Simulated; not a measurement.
# Ru3Rh: results and run times by method

The system is a crystal of composition Ru3Rh. A relaxation of cell and atoms at the r²SCAN level (8 atoms, 8×8×8 k mesh) finished in 1.9 min, on 1 thread of a virtual AMD Turin (Zen 5). Every run below took under five minutes.

Starting cell: 8 atoms, space group Pm-3n, edges of 4.802 Å, angles of 90°, 13.84 Å³ per atom. Relaxations of cell and atoms, computed with an electronic-structure code. Settings: no spin polarisation.
- PBE (plane waves to 420 eV with PAW; 4×4×4 mesh): 22 s on 1 thread of an Arm Neoverse V2; relaxed volume 14.20 Å³/atom, no gap
- r²SCAN (plane waves to 500 eV with PAW; 8×8×8 mesh): 1.9 min on 1 thread of a virtual AMD Turin (Zen 5); relaxed volume 13.94 Å³/atom, no gap

No ratio is drawn from the two times, since the runs differ in hardware and settings.

The r²SCAN run was launched with `dft run input.yaml --threads 1 --pin off --max-ram 3072MiB --backend cpu --events-out ev --progress --plain --runs-dir out`.

Times are wall-clock times, each measured once on a shared host, where other jobs can slow it. The program was a development build of December 2026, and later builds may differ in speed. Results belong to these settings; their convergence is not shown here.
